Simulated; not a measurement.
C2H5BOS: results and run times by method

C2H5BOS (SMILES C=CSBO) has 10 atoms, and is taken here as neutral and with spin multiplicity 1. A run at the CCSD(T)/def2-TZVPP level (236 basis functions) took 1.9 min, on 4 threads of an Arm Neoverse V1. Every run below took under five minutes.

Neighbour distances include: C–S 1.76 Å, B–S 1.80 Å, B–O 1.35 Å, C–C 1.33 Å. Single points, run with an electronic-structure code. Hardware for each run: 4 threads of an Arm Neoverse V1.

Method     Basis                       Energy (hartree)  Correlation energy (hartree)  HOMO–LUMO gap (eV)  Dipole (D)  Wall time  Notes
PBE-D4     def2-TZVPP (236 functions)  −577.22514        –                             4.08                1.64        2.4 s      also forces
r²SCAN-D4  def2-TZVPP (236 functions)  −577.48901        –                             4.51                1.70        4.7 s      also forces
B3LYP-D4   def2-TZVPP (236 functions)  −577.65724        –                             5.64                1.66        4.1 s      also forces
PBE0-D4    def2-TZVPP (236 functions)  −577.27033        –                             6.06                –           2.6 s
ωB97X-V    def2-TZVPP (236 functions)  −577.49968        –                             10.43               –           7.0 s
B2PLYP     def2-TZVPP (236 functions)  −577.34446        –                             –                   –           5.0 s      9 frozen orbitals
MP2        def2-QZVPP (448 functions)  −576.77572        −0.89925                      –                   –           20 s       9 frozen orbitals
CCSD(T)    def2-TZVPP (236 functions)  −576.77318        −0.91613                      –                   –           1.9 min    9 frozen orbitals

At the same numerical settings on the same kind of machine, r²SCAN-D4/def2-TZVPP took about 2.0 times as long as PBE-D4/def2-TZVPP, and B3LYP-D4/def2-TZVPP about 1.7 times. No ratio to PBE-D4/def2-TZVPP is drawn for the other higher levels, since the runs differ in settings.

The CCSD(T)/def2-TZVPP run was launched with:
    dft run in.yaml --threads 4 --pin off --events-out ev --progress --plain --max-ram 10444MiB

Times are wall-clock times, each measured once on a host shared with other jobs, which makes it rough. The program was a development build of December 2026, and later builds may differ in speed. Unless noted, its times include a search for a lower state from other starts. Results belong to these settings; their convergence is not shown here.
